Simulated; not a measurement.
Si52P: results and run times by method

The system is a supercell of composition Si52P with a charge of −1 per cell. A run at the HSE06 level (53 atoms, 1×1×1 shifted k mesh) needed 7.4 s, on one NVIDIA H100 GPU and 4 threads of an AMD EPYC 7R13 (Zen 3), building on an earlier run. Every run below took under ten seconds.

Cell: 53 atoms, edges of 11.603 Å, angles of 60°, 20.84 Å³ per atom. Single points with forces, computed with an electronic-structure code. Settings: no spin polarisation. Hardware for each run: one NVIDIA H100 GPU and 4 threads of an AMD EPYC 7R13 (Zen 3).

Method  Basis                         k mesh         Gap (eV)  Largest force (eV/Å)  Wall time  Notes
PBE     PAW (an earlier set), 420 eV  2×2×2 shifted  0.09      0.016                 3.3 s      started from an earlier run; also populations and analysis of states
r²SCAN  PAW (an earlier set), 500 eV  2×2×2 shifted  0.09      0.241                 2.2 s
HSE06   PAW (an earlier set), 420 eV  1×1×1 shifted  –         0.674                 7.4 s      started from an earlier run; also populations and analysis of states

No ratio to PBE is drawn for r²SCAN or HSE06, since the runs differ in settings. At one k point in this cell, the results of HSE06 may be off.

Each time is the wall time of a single run on a host shared with other jobs, which makes it rough. Other jobs may have used the GPU too. The times of the program are those of a development build of December 2026. Gaps lie between the cell's highest filled and lowest empty level on the k mesh. Results belong to these settings; their convergence is not shown here.
